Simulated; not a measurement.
# Timings for SnN2F: HF and r²SCAN

SnN2F (SMILES [N-]=[N][Sn][F]) has 4 atoms, and is taken here with a charge of −1 and with spin multiplicity 3, which need not be its ground state. A run at the r²SCAN-D4/def2-SVPD level (95 basis functions) needed 3.6 s, on 1 thread of an Arm Neoverse V2.

Neighbour distances: Sn–F 2.38 Å, Sn–N 2.03 Å, N–N 1.19 Å. Single points, run with an electronic-structure code. Settings: unrestricted. Each one ran with 1 thread of an Arm Neoverse V2.
- r²SCAN-D4 (def2-SVPD, 95 functions; no search from other starts; core potential): 3.6 s; energy −423.51583 hartree
- HF (STO-3G, 42 functions): 7.2 s; energy −6168.56863 hartree

No ratio is drawn from the two times, since the runs differ in settings. ⟨S²⟩ of the unrestricted determinant reaches 2.70, against 2.00 for a pure spin state.

The r²SCAN-D4/def2-SVPD run was launched with `dft run input.yaml --threads 1 --pin off --max-ram 2610MiB --events-out events.jsonl --progress --plain --runs-dir runs`.

Times are wall-clock times, each measured once on a host shared with other jobs, which makes it rough. The program was a development build of December 2026, and later builds may differ in speed. Unless noted, its times include a search for a lower state from other starts. Results belong to these settings; their convergence is not shown here.
